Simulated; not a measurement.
# The cost of calculations on C2H5Se

C2H5Se has 8 atoms, and is taken here with a charge of +1 and with spin multiplicity 1. A run at the CCSD(T)/cc-pVDZ level (80 basis functions) needed 21 s, on 1 thread of an Arm Neoverse V2. Every run below took under five minutes.

Neighbour distances: C–Se 1.94 Å, C–C 1.51 Å, C–H 1.09 Å. Single points, run with an electronic-structure code. Settings: cc-pVDZ (80 functions). Each one ran with 1 thread of an Arm Neoverse V2.

| Method | Energy (hartree) | Correlation energy (hartree) | HOMO–LUMO gap (eV) | Wall time | Notes |
| --- | --- | --- | --- | --- | --- |
| PBE | −2479.87631 | – | – | 10 s |  |
| revPBE | −2480.13336 | – | – | 11 s |  |
| r²SCAN | −2480.27901 | – | – | 20 s |  |
| HF | −2478.09267 | – | 8.20 | 4.2 s |  |
| B3LYP | −2480.38551 | – | 0.80 | 14 s |  |
| PBE0 | −2479.96326 | – | 1.29 | 14 s |  |
| ωB97M-V | −2480.16031 | – | 5.87 | 2.1 min |  |
| B2PLYP | −2479.82987 | – | – | 18 s | 11 frozen orbitals |
| MP2 | −2478.48314 | −0.39047 | – | 8.1 s | 11 frozen orbitals |
| RPA@PBE0 | −2478.68858 | −0.61907 | – | 28 s | 11 frozen orbitals |
| CCSD(T) | −2478.55009 | −0.45741 | – | 21 s | 11 frozen orbitals |

No ratio to PBE is drawn for the higher levels, because of different settings or searches for a lower state. MP2 gives 85 % of the correlation energy of CCSD(T).

The CCSD(T) run was launched with `dft run input.yaml --threads 1 --pin off --max-ram 2610MiB --events-out events.jsonl --progress --plain --runs-dir runs`.

Each time is the wall time of a single run on a shared host, where other jobs can slow it. The times of the program are those of a development build of December 2026. Unless noted, its times include a search for a lower state from other starts. The results hold for the settings shown, and need not be converged.
